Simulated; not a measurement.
# Timings for CuSiPH4: HF and r²SCAN

CuSiPH4 has 7 atoms, and is taken here as neutral and with spin multiplicity 1. A run at the r²SCAN-D4/def2-SVP level (87 basis functions) took 6.6 s, on 1 thread of an AMD EPYC (Zen 3). Every run below took under a minute.

Neighbour distances: Si–P 2.09 Å, Cu–H 1.52 to 1.55 Å, Si–H 1.46 Å. No bond of normal length joins CuH2 and SiPH2, which come within 1.93 Å. Single points, computed with an electronic-structure code. Each one ran with 1 thread of an AMD EPYC (Zen 3).
- r²SCAN-D4 (def2-SVP, 87 functions; no search from other starts): 6.6 s; energy −2273.15229 hartree
- HF (STO-3G, 40 functions): 11 s; energy −2244.88736 hartree

No cost ratio is given, since the runs differ in settings.

The r²SCAN-D4/def2-SVP run was launched with `dft run input.yaml --threads 1 --pin off --max-ram 2610MiB --events-out events.jsonl --progress --plain --runs-dir runs`.

Each time is the wall time of a single run on a host shared with other jobs, which makes it rough. The times of the program are those of a development build of December 2026. Unless noted, its times include a search for a lower state from other starts. Results belong to these settings; their convergence is not shown here.
